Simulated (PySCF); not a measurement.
# How long does TPSS take for YbBr2?

YbBr2 has 3 atoms, and is taken here as neutral and with spin multiplicity 1. A run at the TPSS level (95 basis functions) took 5.5 s in PySCF, on 2 threads of an Arm Neoverse V1, building on an earlier run. Every run below took under ten seconds.

Neighbour distances: Yb–Br 2.72 Å. Single points with forces, run with PySCF 2.14.0. Settings: Yb lcecp-0-SVP with ECP60, Br def2-SVP (95 functions); density fitting; 14 f electrons in the core, outside the multiplicity; started from an earlier run. Each one ran with 2 threads of an Arm Neoverse V1.
- PBE: 4.5 s; energy −5180.07203 hartree, HOMO–LUMO gap 3.23 eV, dipole 0.09 D
- TPSS: 5.5 s; energy −5180.67419 hartree, HOMO–LUMO gap 3.59 eV, dipole 0.09 D

No ratio is drawn from the two times, because of a start from an earlier run.

The TPSS run was launched with `OMP_NUM_THREADS=2 python run.py`.

Each time is the wall time of a single run on a shared host, where other jobs can slow it. The results hold for the settings shown, and need not be converged.
